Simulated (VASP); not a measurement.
# Timings for Ba2CuTeO6: PBE and r²SCAN

The system is a slab of composition Ba2CuTeO6. A run at the r²SCAN+U level (10 atoms, 4×4×1 k mesh) finished in 16 min in VASP, with 1 MPI rank on an Intel Xeon Platinum 8488C (Sapphire Rapids).

Cell: 10 atoms, edges of 5.525, 5.860 and 12.437 Å, angles of 90°, 90° and 60.8°. Single point with forces, stress and fields on a grid, computed with VASP 6.6.1. Settings: plane waves to 520 eV with PAW (Ba_sv, Cu, O, Te); a 4×4×1 k mesh; no spin polarisation. r²SCAN+U (U = 1.94 eV on Cu) took 16 min with 1 MPI rank on an Intel Xeon Platinum 8488C (Sapphire Rapids). Result: no gap, largest force 3.180 eV/Å.

The forces show that the atoms are well away from equilibrium. The time of r²SCAN+U includes a first step with PBE, which took 4.4 min.

Another structure of this composition: 10 atoms, edges of 5.796, 5.798 and 12.576 Å, angles of 90°, 90° and 121.3°. Single point with forces and stress, run with VASP 6.6.1. Settings: plane waves to 520 eV with PAW (Ba_sv, Cu, O, Te); a 4×4×1 shifted k mesh; no spin polarisation. PBE took 12 min with 1 MPI rank on an AMD EPYC (Zen 3). Result: no gap, largest force 11.977 eV/Å.

The forces show that the atoms are well away from equilibrium.

Each step of the r²SCAN+U run was launched with `mpirun -np 1 vasp_std > vasp.out`.

Each time is the wall time of a single run on a shared host, where other jobs can slow it. The 4×4×1 mesh is coarse, and a denser one would cost more. The results hold for the settings shown, and need not be converged.
